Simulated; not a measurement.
How long does r²SCAN take for BeH2O?

BeH2O has 4 atoms, and is taken here as neutral and with spin multiplicity 1. A run at the r²SCAN-D4/def2-SVP level (33 basis functions) finished in 0.63 s, on 1 thread of an Intel Xeon Platinum 8259CL (Cascade Lake). Every run below took under ten seconds.

Neighbour distances: Be–O 1.30 Å, Be–H 1.58 Å. No bond of normal length joins BeHO and H, which come within 0.80 Å. Single points, run with an electronic-structure code. Hardware for each run: 1 thread of an Intel Xeon Platinum 8259CL (Cascade Lake).

Method     Basis                    Energy (hartree)  Wall time  Notes
r²SCAN-D4  def2-SVP (33 functions)  −90.94106         0.63 s     no search from other starts
HF         STO-3G (12 functions)    −89.30239         0.10 s

No ratio is drawn from the two times, since the runs differ in settings.

The r²SCAN-D4/def2-SVP run was launched with:
    dft run input.yaml --threads 1 --pin off --max-ram 2610MiB --events-out events.jsonl --progress --plain --runs-dir runs

Each time is the wall time of a single run on a host shared with other jobs, which makes it rough. The times of the program are those of a development build of December 2026. Unless noted, its times include a search for a lower state from other starts. The results hold for the settings shown, and need not be converged.
